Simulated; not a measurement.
# Timings for CH2SSe: HF and r²SCAN

CH2SSe has 5 atoms, and is taken here as neutral and with spin multiplicity 1. A run at the r²SCAN-D4/def2-SVP level (74 basis functions) needed 0.84 s, on 1 thread of an Intel Xeon 6975P-C (Granite Rapids). Every run below took under ten seconds.

Neighbour distances: C–Se 1.67 Å, S–H 1.32 to 1.33 Å. No bond of normal length joins CSe and H2S, which come within 2.61 Å. Single points, computed with an electronic-structure code. Each one ran with 1 thread of an Intel Xeon 6975P-C (Granite Rapids).

| Method | Basis | Energy (hartree) | Wall time | Notes |
| --- | --- | --- | --- | --- |
| r²SCAN-D4 | def2-SVP (74 functions) | −2838.43163 | 0.84 s | no search from other starts |
| HF | STO-3G (34 functions) | −2805.13882 | 0.14 s |  |

No cost ratio is given, since the runs differ in settings.

The r²SCAN-D4/def2-SVP run was launched with `dft run input.yaml --threads 1 --pin off --max-ram 2610MiB --events-out events.jsonl --progress --plain --runs-dir runs`.

Each time is the wall time of a single run on a shared host, where other jobs can slow it. The program was a development build of December 2026, and later builds may differ in speed. Unless noted, its times include a search for a lower state from other starts. Results belong to these settings; their convergence is not shown here.
